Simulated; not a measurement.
# GaS at 12 levels of theory: results, times and hardware

GaS has 2 atoms, and is taken here as neutral and with spin multiplicity 2. A run at the CCSDT(Q)/cc-pVTZ level (77 basis functions) took 2.7 min, on 1 thread of an Arm Neoverse N1. Every run below took under five minutes.

Neighbour distances: Ga–S 2.07 Å. Single points, run with an electronic-structure code. Hardware for each run: 1 thread of an Arm Neoverse N1.

| Method | Basis | Energy (hartree) | Correlation energy (hartree) | Wall time | Notes |
| --- | --- | --- | --- | --- | --- |
| PBE | cc-pVTZ (77 functions) | −2322.63810 | – | 7.5 s | unrestricted |
| B97M-V | cc-pVTZ (77 functions) | −2322.62319 | – | 31 s | unrestricted |
| r²SCAN | cc-pVTZ (77 functions) | −2323.05802 | – | 22 s | unrestricted |
| HF | cc-pVTZ (77 functions) | −2320.84371 | – | 5.5 s | unrestricted |
| B3LYP | cc-pVTZ (77 functions) | −2323.16591 | – | 7.0 s | unrestricted |
| PBE0 | cc-pVTZ (77 functions) | −2322.70491 | – | 6.5 s | unrestricted |
| ωB97M-V | cc-pVTZ (77 functions) | −2322.97331 | – | 31 s | unrestricted |
| B2PLYP | cc-pVTZ (77 functions) | −2322.56079 | – | 15 s | 19 frozen orbitals; unrestricted |
| RPA@PBE | cc-pVTZ (77 functions) | −2321.18996 | −0.37958 | 12 s | 19 frozen orbitals; unrestricted |
| CCSD(T) | cc-pVTZ (77 functions) | −2321.08958 | −0.24587 | 36 s | 19 frozen orbitals; unrestricted |
| CCSDT(Q) | cc-pVTZ (77 functions) | −2321.09193 | −0.24822 | 2.7 min | 19 frozen orbitals; unrestricted |
| full CI | STO-3G (27 functions) | −2294.29448 | – | 5.5 s | 19 frozen orbitals; restricted open-shell; also forces |

No ratio to PBE/cc-pVTZ is drawn for the higher levels, because of different settings or searches for a lower state. CCSDT(Q)/cc-pVTZ lies 2.35 millihartree below CCSD(T)/cc-pVTZ.

The CCSDT(Q)/cc-pVTZ run was launched with `dft run in.yaml --threads 1 --pin off --events-out ev --progress --plain --max-ram 2393MiB`.

Each time is the wall time of a single run on a host shared with other jobs, which makes it rough. The program was a development build of December 2026, and later builds may differ in speed. Unless noted, its times include a search for a lower state from other starts. Results belong to these settings; their convergence is not shown here.
